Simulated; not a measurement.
C3H13NSi2 at 3 levels of theory: results, times and hardware

C3H13NSi2 (SMILES CCN([SiH3])[SiH2]C) has 19 atoms, and is taken here as neutral and with spin multiplicity 1. A run at the CCSD(T)/def2-SVP level (157 basis functions) needed 32 s, on 4 threads of an Arm Neoverse V1. Every run below took under a minute.

Neighbour distances include: Si–N 1.75 Å, Si–C 1.88 Å, C–N 1.48 Å, C–C 1.53 Å. Single points, computed with an electronic-structure code. Each one ran with 4 threads of an Arm Neoverse V1.

Method   Basis                       Energy (hartree)  Correlation energy (hartree)  Wall time  Notes
MP2      def2-TZVPP (390 functions)  −754.62615        −1.00075                      11 s       14 frozen orbitals
CCSD(T)  def2-SVP (157 functions)    −754.14763        −0.92464                      32 s       14 frozen orbitals

No cost ratio is given, since the runs differ in settings.

Another geometry was used too. Neighbour distances include: Si–N 1.74 Å, Si–C 1.89 Å, C–N 1.45 Å, C–C 1.52 Å. Single point, run with an electronic-structure code. Settings: def2-SVP (157 functions); no search from other starts. r²SCAN-D4 took 2.4 s on 4 threads of an Arm Neoverse V1. Result: energy −755.44029 hartree.

The CCSD(T)/def2-SVP run was launched with:
    dft run input.yaml --threads 4 --pin off --max-ram 7830MiB --events-out events.jsonl --progress --plain --runs-dir runs

Times are wall-clock times, each measured once on a shared host, where other jobs can slow it. The times of the program are those of a development build of December 2026. Unless noted, its times include a search for a lower state from other starts. The results hold for the settings shown, and need not be converged.
